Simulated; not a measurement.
# Timings for CH9B3OSiZn: PBE, CCSD(T) and more

CH9B3OSiZn has 16 atoms, and is taken here with a charge of +1 and with spin multiplicity 2. A run at the CCSD(T)/def2-TZVPP level (387 basis functions) finished in 2.4 min, on one NVIDIA H100 GPU and 2 threads of an AMD EPYC 7R13 (Zen 3). Every run below took under five minutes.

Neighbour distances include: Zn–C 1.98 Å, Zn–B 2.23 to 2.30 Å, Si–O 1.65 Å, B–Si 2.00 Å. Single points, run with an electronic-structure code. Settings: unrestricted. Each one ran with one NVIDIA H100 GPU and 2 threads of an AMD EPYC 7R13 (Zen 3).

| Method | Basis | Energy (hartree) | Correlation energy (hartree) | Wall time | Notes |
| --- | --- | --- | --- | --- | --- |
| PBE-D4 | def2-TZVPP (387 functions) | −2261.19235 | – | 8.5 s |  |
| r²SCAN-D4 | def2-TZVPP (387 functions) | −2261.71734 | – | 8.5 s |  |
| B3LYP-D4 | def2-TZVPP (387 functions) | −2261.98388 | – | 4.2 s |  |
| PBE0-D4 | def2-TZVPP (387 functions) | −2261.25939 | – | 4.3 s |  |
| ωB97M-V | def2-TZVPP (387 functions) | −2261.64040 | – | 6.5 s |  |
| B2PLYP | def2-TZVPP (387 functions) | −2261.29155 | – | 5.5 s | 19 frozen orbitals |
| MP2 | def2-QZVPP (725 functions) | −2259.92628 | −1.39562 | 18 s | 19 frozen orbitals |
| CCSD(T) | def2-TZVPP (387 functions) | −2259.85522 | −1.38422 | 2.4 min | 19 frozen orbitals |

No ratio to PBE-D4/def2-TZVPP is drawn for the higher levels, because of different settings or searches for a lower state.

The CCSD(T)/def2-TZVPP run was launched with `dft run in.yaml --threads 2 --pin off --events-out ev --progress --plain --max-ram 32768MiB --backend cuda --devices 0, --max-vram 18GiB`.

Each time is the wall time of a single run on a host shared with other jobs, which makes it rough. Other jobs may have used the GPU too. The times of the program are those of a development build of December 2026. Unless noted, its times include a search for a lower state from other starts. The results hold for the settings shown, and need not be converged.
